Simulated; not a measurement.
# C2H9BSi3: results and run times by method

C2H9BSi3 (SMILES B[SiH2][SiH]([SiH3])C#C) has 15 atoms, and is taken here as neutral and with spin multiplicity 1. A run at the CCSD(T)/def2-SVP level (141 basis functions) finished in 59 s, on 2 threads of an Intel Xeon at 2.5 GHz (Skylake/Cascade Lake).

Neighbour distances include: Si–Si 2.35 to 2.37 Å, Si–C 1.83 Å, B–Si 1.98 Å, C–C 1.22 Å. Single points, computed with an electronic-structure code. Each run used 2 threads of an Intel Xeon at 2.5 GHz (Skylake/Cascade Lake).
- MP2 (def2-TZVPP, 345 functions; 18 frozen orbitals): 54 s; energy −973.20596 hartree, correlation energy −0.77373 hartree
- CCSD(T) (def2-SVP, 141 functions; 18 frozen orbitals): 59 s; energy −972.75224 hartree, correlation energy −0.74186 hartree

No cost ratio is given, since the runs differ in settings.

Another geometry was used too. Neighbour distances include: Si–Si 2.32 to 2.35 Å, Si–C 1.86 Å, B–Si 1.93 Å, C–C 1.20 Å. Single point, run with an electronic-structure code. Settings: def2-SVP (141 functions); no search from other starts. r²SCAN-D4 took 9.7 s on 2 threads of an Intel Xeon at 2.5 GHz (Skylake/Cascade Lake). Result: energy −974.33740 hartree, HOMO–LUMO gap 3.47 eV.

The CCSD(T)/def2-SVP run was launched with `dft run input.yaml --threads 2 --pin off --max-ram 5220MiB --events-out events.jsonl --progress --plain --runs-dir runs`.

Each time is the wall time of a single run on a shared host, where other jobs can slow it. The times of the program are those of a development build of December 2026. Unless noted, its times include a search for a lower state from other starts. Results belong to these settings; their convergence is not shown here.
